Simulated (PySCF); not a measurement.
# Timings for C5H8F3: PW91, PBE0 and more

C5H8F3 (SMILES C[C+](C)CC(F)(F)F) has 16 atoms, and is taken here with a charge of +1 and with spin multiplicity 1. A TDDFT calculation at the PBE0/def2-SVPD level (233 basis functions) finished in 36 s in PySCF, on 1 thread of an Arm Neoverse V2. Every run below took under a minute.

Neighbour distances: C–F 1.32 to 1.33 Å, C–C 1.44 to 1.56 Å, C–H 1.09 to 1.10 Å. TDDFT calculations with polarisability, run with PySCF 2.14.0 (with in-house routines). Settings: density fitting. Each one ran with 1 thread of an Arm Neoverse V2.

| Method | Basis | Lowest singlet excitation (eV) | HOMO–LUMO gap (eV) | Wall time | Notes |
| --- | --- | --- | --- | --- | --- |
| PW91 | def2-SVPD (233 functions) | 4.32 | 4.08 | 33 s | 3 singlets and 2 triplets; Tamm–Dancoff |
| CAM-B3LYP | ANO-RCC-VDZP (152 functions) | 5.50 | 9.21 | 20 s | 1 singlet; Tamm–Dancoff |
| PBE0 | def2-SVPD (233 functions) | 5.28 | 6.63 | 36 s | 6 singlets and 2 triplets; also fields on a grid |

No ratio to PW91/def2-SVPD is drawn for CAM-B3LYP/ANO-RCC-VDZP or PBE0/def2-SVPD, since the runs differ in settings.

Times are wall-clock times, each measured once on a shared host, where other jobs can slow it. Results belong to these settings; their convergence is not shown here.
